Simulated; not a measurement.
The cost of calculations on CuSi24O48

The system is a supercell of composition CuSi24O48. A run at the HSE06 level (73 atoms, 1×1×1 k mesh) finished in 94 s, on 8 threads of an Intel Xeon Platinum 8488C (Sapphire Rapids).

Cell: 73 atoms, edges of 10.042, 10.042 and 11.019 Å, angles of 90°, 90° and 120°, 13.18 Å³ per atom. Single points with forces, computed with an electronic-structure code. Settings: spin-polarised; total moment held. Each run used 8 threads of an Intel Xeon Platinum 8488C (Sapphire Rapids).

Method  Basis                         k mesh         Gap (eV)  Largest force (eV/Å)  Net moment (μB)  Wall time
PBE     PAW (an earlier set), 420 eV  1×1×1 shifted  0.46      0.288                 1.00             15 s
r²SCAN  PAW (an earlier set), 500 eV  1×1×1          0.61      0.342                 1.00             16 s
HSE06   PAW (an earlier set), 420 eV  1×1×1          1.22      0.401                 1.00             94 s

No ratio to PBE is drawn for r²SCAN or HSE06, since the runs differ in settings.

The HSE06 run was launched with:
    dft run input.yaml --threads 8 --pin off --max-ram 19783MiB --backend cpu --events-out ev --progress --plain --runs-dir out

Each time is the wall time of a single run on a shared host, where other jobs can slow it. The times of the program are those of a development build of December 2026. With spin, its times can include a search for a lower state. Gaps lie between the cell's highest filled and lowest empty level on the k mesh. The 1×1×1 mesh is coarse, and a denser one would cost more. The results hold for the settings shown, and need not be converged.
